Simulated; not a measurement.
# AlBSiNH3: results and run times by method

AlBSiNH3 has 7 atoms, and is taken here as neutral and with spin multiplicity 1. A run at the r²SCAN-D4/def2-SVP level (79 basis functions) needed 0.69 s, on 2 threads of an Intel Xeon 6975P-C (Granite Rapids). Every run below took under ten seconds.

Neighbour distances include: Al–Si 2.40 Å, Al–N 1.87 Å, B–Si 2.02 Å, B–N 1.40 Å. Single points, computed with an electronic-structure code. Each run used 2 threads of an Intel Xeon 6975P-C (Granite Rapids).

| Method | Basis | Energy (hartree) | HOMO–LUMO gap (eV) | Wall time | Notes |
| --- | --- | --- | --- | --- | --- |
| r²SCAN-D4 | def2-SVP (79 functions) | −612.96108 | 1.03 | 0.69 s | no search from other starts |
| HF | STO-3G (31 functions) | −604.43890 | – | 0.10 s |  |

No cost ratio is given, since the runs differ in settings.

The r²SCAN-D4/def2-SVP run was launched with `dft run input.yaml --threads 2 --pin off --max-ram 4350MiB --events-out events.jsonl --progress --plain --runs-dir runs`.

Times are wall-clock times, each measured once on a shared host, where other jobs can slow it. The program was a development build of December 2026, and later builds may differ in speed. Unless noted, its times include a search for a lower state from other starts. The results hold for the settings shown, and need not be converged.
